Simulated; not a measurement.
# The cost of calculations on VHSOF2

VHSOF2 has 6 atoms, and is taken here with a charge of +1 and with spin multiplicity 2. A run at the PBE-QIDH/def2-mTZVP level (120 basis functions) needed 53 s, on 4 threads of an Arm Neoverse V1. Every run below took under five minutes.

Neighbour distances: V–S 1.99 Å, V–F 1.72 Å, V–O 1.73 Å, O–H 0.96 Å. Single points, computed with an electronic-structure code. Each run used 4 threads of an Arm Neoverse V1.

| Method | Basis | Energy (hartree) | Wall time | Notes |
| --- | --- | --- | --- | --- |
| PBE0-D4 | aug-cc-pVDZ (164 functions) | −1616.93757 | 27 s | restricted open-shell |
| r²SCAN0-D4 | ANO-RCC-VTZP (197 functions) | −1623.99326 | 65 s | unrestricted |
| PBE-QIDH | def2-mTZVP (120 functions) | −1616.58372 | 53 s | 13 frozen orbitals; unrestricted |

No ratio to PBE0-D4/aug-cc-pVDZ is drawn for PBE-QIDH/def2-mTZVP, since the runs differ in settings. ⟨S²⟩ of the unrestricted determinant reaches 1.42, against 0.75 for a pure spin state.

The PBE-QIDH/def2-mTZVP run was launched with `dft run in.yaml --threads 4 --pin off --events-out ev --progress --plain --max-ram 10444MiB`.

Each time is the wall time of a single run on a host shared with other jobs, which makes it rough. The times of the program are those of a development build of December 2026. Unless noted, its times include a search for a lower state from other starts. The results hold for the settings shown, and need not be converged.
